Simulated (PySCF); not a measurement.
# How long does PBE0 take for C7H5FO?

C7H5FO (SMILES O=c1cccccc1F) has 14 atoms, and is taken here as neutral and with spin multiplicity 1. A run at the PBE0/def2-SVP level (151 basis functions) took 9.3 s in PySCF, on 1 thread of an Arm Neoverse V2. Every run below took under a minute.

Neighbour distances: C–F 1.34 Å, C–O 1.22 Å, C–C 1.35 to 1.47 Å, C–H 1.08 Å. Single point, run with PySCF 2.14.0 (with in-house routines). Settings: def2-SVP (151 functions); density fitting; continuum solvent, methanol. PBE0 took 9.3 s on 1 thread of an Arm Neoverse V2. Result: energy −443.96330 hartree, HOMO–LUMO gap 4.71 eV, dipole 7.05 D.

The geometry is the same as above. NMR calculation with field gradients, run with PySCF 2.14.0 (with in-house routines). Settings: pcSseg-1 (178 functions); density fitting; continuum solvent, methanol. KT2 took 19 s on 1 thread of an Arm Neoverse V2. Result: mean C shielding 44.7 ppm, mean H shielding 24.16 ppm, HOMO–LUMO gap 3.01 eV.

Times are wall-clock times, each measured once on a host shared with other jobs, which makes it rough. Results belong to these settings; their convergence is not shown here.
